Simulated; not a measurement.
# Timings for Sr5Mn5O13: PBE and r²SCAN

The system is a periodic cell of composition Sr5Mn5O13. A run at the r²SCAN+U level (23 atoms, 3×3×6 k mesh) needed 3.1 min, on 6 threads of an Intel Xeon Platinum 8259CL (Cascade Lake).

Cell: 23 atoms, space group P4/m, edges of 8.615, 8.615 and 3.810 Å, angles of 90°, 12.29 Å³ per atom. Single points with forces and stress, run with an electronic-structure code.

| Method | Basis | k mesh | Gap (eV) | Pressure (GPa) | Largest force (eV/Å) | Net moment (μB) | Wall time | Hardware | Notes |
| --- | --- | --- | --- | --- | --- | --- | --- | --- | --- |
| PBE | PAW, 420 eV | 2×2×4 | none | 2.6 | 0.575 | 3.22 | 47 s | 4 threads, Arm Neoverse V2 | spin-polarised; also populations |
| r²SCAN+U | PAW (an earlier set), 500 eV | 3×3×6 | none | −4.1 | 0.759 | – | 3.1 min | 6 threads, Intel Xeon Platinum 8259CL (Cascade Lake) | U = 2.7 eV on Mn; no spin polarisation |

No ratio is drawn from the two times, since the runs differ in hardware and settings. The forces show that the atoms are well away from equilibrium.

The r²SCAN+U run was launched with `dft run input.yaml --threads 6 --pin off --max-ram 14336MiB --backend cpu --events-out ev --progress --plain --runs-dir out`.

Each time is the wall time of a single run on a shared host, where other jobs can slow it. The program was a development build of December 2026, and later builds may differ in speed. With spin, its times can include a search for a lower state. Some runs may not have reached the lowest state. The results hold for the settings shown, and need not be converged.
